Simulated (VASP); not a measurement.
# Timings for RbMg6Ga: PBE and r²SCAN

The system is a crystal of composition RbMg6Ga. A run at the r²SCAN level (8 atoms, 4×4×4 k mesh) took 11 min in VASP, with 1 MPI rank on an Intel Xeon Platinum 8375C (Ice Lake).

Cell: 8 atoms, space group Amm2, edges of 5.093, 6.982 and 6.982 Å, angles of 61.2°, 90° and 90°, 27.20 Å³ per atom. Single points with forces and stress, computed with VASP 6.6.1. Settings: no spin polarisation.

| Method | Basis | k mesh | Gap (eV) | Pressure (GPa) | Largest force (eV/Å) | Wall time | Hardware |
| --- | --- | --- | --- | --- | --- | --- | --- |
| PBE | PAW (Ga_d, Mg, Rb_sv), 520 eV | 5×5×5 | none | 0.0 | 0.045 | 2.3 min | 1 MPI rank, AMD EPYC 7R13 (Zen 3) |
| r²SCAN | PAW (Ga_d, Mg, Rb_sv), 660 eV | 4×4×4 | none | −0.5 | 0.174 | 11 min | 1 MPI rank, Intel Xeon Platinum 8375C (Ice Lake) |

No cost ratio is given, since the runs differ in hardware and settings. The time of r²SCAN includes a first step with PBE, which took 2.9 min. A busy host probably lengthened the run of r²SCAN.

Each step of the r²SCAN run was launched with `mpirun -np 1 vasp_std > vasp.out`.

Times are wall-clock times, each measured once on a shared host, where other jobs can slow it. Results belong to these settings; their convergence is not shown here.
